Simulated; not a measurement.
# What r²SCAN and CCSD(T) cost for Si2Cl3F

Si2Cl3F (SMILES F[Si](Cl)=[Si](Cl)Cl) has 6 atoms, and is taken here as neutral and with spin multiplicity 1. A run at the CCSD(T)/def2-SVP level (104 basis functions) finished in 13 s, on 2 threads of an AMD EPYC 7R43 (Zen 3).

Neighbour distances: Si–Cl 2.09 Å, Si–Si 2.47 Å, Si–F 1.61 Å. Single points, computed with an electronic-structure code. Each run used 2 threads of an AMD EPYC 7R43 (Zen 3).

| Method | Basis | Energy (hartree) | Correlation energy (hartree) | Wall time | Notes |
| --- | --- | --- | --- | --- | --- |
| MP2 | def2-TZVPP (241 functions) | −2057.08370 | −1.02953 | 18 s | 26 frozen orbitals |
| CCSD(T) | def2-SVP (104 functions) | −2056.06247 | −0.82712 | 13 s | 26 frozen orbitals |

No cost ratio is given, since the runs differ in settings.

Another geometry was used too. Neighbour distances: Si–Cl 2.01 to 2.09 Å, Si–Si 2.30 Å, Si–F 1.61 Å. Single point, computed with an electronic-structure code. Settings: def2-SVP (104 functions); no search from other starts. r²SCAN-D4 took 2.1 s on 2 threads of an AMD EPYC 7R43 (Zen 3). Result: energy −2058.68548 hartree, HOMO–LUMO gap 1.36 eV.

The CCSD(T)/def2-SVP run was launched with `dft run input.yaml --threads 2 --pin off --max-ram 4350MiB --events-out events.jsonl --progress --plain --runs-dir runs`.

Times are wall-clock times, each measured once on a host shared with other jobs, which makes it rough. The program was a development build of December 2026, and later builds may differ in speed. Unless noted, its times include a search for a lower state from other starts. The results hold for the settings shown, and need not be converged.
